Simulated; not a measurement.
# The cost of calculations on C5H3BrO2S

C5H3BrO2S (SMILES O=c1cc(O)scc1Br) has 12 atoms, and is taken here as neutral and with spin multiplicity 1. A run at the r²SCAN-D4/def2-SVP level (163 basis functions) finished in 3.3 s, on 4 threads of an Arm Neoverse V1. Every run below took under ten seconds.

Neighbour distances include: C–Br 1.89 Å, C–S 1.73 to 1.75 Å, C–O 1.22 to 1.34 Å, C–C 1.34 to 1.47 Å. Single points, computed with an electronic-structure code. Each one ran with 4 threads of an Arm Neoverse V1.

| Method | Basis | Energy (hartree) | Wall time | Notes |
| --- | --- | --- | --- | --- |
| r²SCAN-D4 | def2-SVP (163 functions) | −3314.20214 | 3.3 s | no search from other starts |
| HF | STO-3G (65 functions) | −3274.23430 | 0.42 s |  |

No cost ratio is given, since the runs differ in settings.

The r²SCAN-D4/def2-SVP run was launched with `dft run input.yaml --threads 4 --pin off --max-ram 7830MiB --events-out events.jsonl --progress --plain --runs-dir runs`.

Each time is the wall time of a single run on a shared host, where other jobs can slow it. The program was a development build of December 2026, and later builds may differ in speed. Unless noted, its times include a search for a lower state from other starts. The results hold for the settings shown, and need not be converged.
